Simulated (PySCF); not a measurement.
# The cost of calculations on C3H6CsO

C3H6CsO has 11 atoms, and is taken here with a charge of +1 and with spin multiplicity 1. A run at the B3LYP-D3(BJ)/def2-TZVP level (189 basis functions) needed 7.8 s in PySCF, on 1 thread of an Arm Neoverse V2. Every run below took under a minute.

Neighbour distances: Cs–O 2.84 Å, C–O 1.22 Å, C–C 1.50 Å, C–H 1.10 Å. Single points, run with PySCF 2.14.0 (with in-house routines). Settings: def2-TZVP (189 functions); density fitting; core potential. Hardware for each run: 1 thread of an Arm Neoverse V2.
- BP86-D3(BJ): 13 s; energy −213.31195 hartree, HOMO–LUMO gap 4.25 eV
- M06-L: 23 s; energy −213.23490 hartree, HOMO–LUMO gap 4.85 eV
- B3LYP-D3(BJ): 7.8 s; energy −213.28403 hartree, HOMO–LUMO gap 6.45 eV
- LC-ωPBE: 14 s; energy −213.16359 hartree, HOMO–LUMO gap 11.14 eV
- PBE0-D3(BJ): 7.2 s; energy −213.03765 hartree, HOMO–LUMO gap 6.96 eV

With matching settings and hardware, PBE0-D3(BJ) took about 0.55 times as long as BP86-D3(BJ). A ratio under one can come from fewer iterations or a quieter host. No ratio to BP86-D3(BJ) is drawn for M06-L, since the runs differ in settings.

Times are wall-clock times, each measured once on a host shared with other jobs, which makes it rough. The results hold for the settings shown, and need not be converged.
